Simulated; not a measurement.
How long does r²SCAN take for C5H5NS?

C5H5NS (SMILES C=Nc1cccs1) has 12 atoms, and is taken here as neutral and with spin multiplicity 1. A run at the r²SCAN-D4/def2-SVP level (127 basis functions) finished in 2.1 s, on 2 threads of an Intel Xeon at 2.7 GHz.

Neighbour distances: C–S 1.71 to 1.78 Å, C–N 1.26 to 1.34 Å, C–C 1.36 to 1.41 Å, C–H 1.07 to 1.09 Å. Single points, computed with an electronic-structure code. Each one ran with 2 threads of an Intel Xeon at 2.7 GHz.

Method     Basis                     Energy (hartree)  Wall time  Notes
r²SCAN-D4  def2-SVP (127 functions)  −645.96929        2.1 s      no search from other starts
HF         STO-3G (44 functions)     −636.77347        0.43 s

No cost ratio is given, since the runs differ in settings.

The r²SCAN-D4/def2-SVP run was launched with:
    dft run input.yaml --threads 2 --pin off --max-ram 4350MiB --events-out events.jsonl --progress --plain --runs-dir runs

Times are wall-clock times, each measured once on a host shared with other jobs, which makes it rough. The times of the program are those of a development build of December 2026. Unless noted, its times include a search for a lower state from other starts. The results hold for the settings shown, and need not be converged.
